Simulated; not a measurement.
# What HF and r²SCAN cost for AlBH4SeO

AlBH4SeO (SMILES [AlH2][O]B[SeH]) has 8 atoms, and is taken here as neutral and with spin multiplicity 1. A run at the r²SCAN-D4/def2-SVP level (98 basis functions) needed 2.3 s, on 2 threads of an Arm Neoverse V1. Every run below took under ten seconds.

Neighbour distances include: B–Se 1.92 Å, Al–O 1.66 Å, B–O 1.33 Å, Se–H 1.44 Å. Single points, run with an electronic-structure code. Hardware for each run: 2 threads of an Arm Neoverse V1.

| Method | Basis | Energy (hartree) | Wall time | Notes |
| --- | --- | --- | --- | --- |
| r²SCAN-D4 | def2-SVP (98 functions) | −2746.02854 | 2.3 s | no search from other starts |
| HF | STO-3G (41 functions) | −2713.23932 | 0.22 s |  |

No ratio is drawn from the two times, since the runs differ in settings.

The r²SCAN-D4/def2-SVP run was launched with `dft run input.yaml --threads 2 --pin off --max-ram 4350MiB --events-out events.jsonl --progress --plain --runs-dir runs`.

Each time is the wall time of a single run on a shared host, where other jobs can slow it. The program was a development build of December 2026, and later builds may differ in speed. Unless noted, its times include a search for a lower state from other starts. The results hold for the settings shown, and need not be converged.
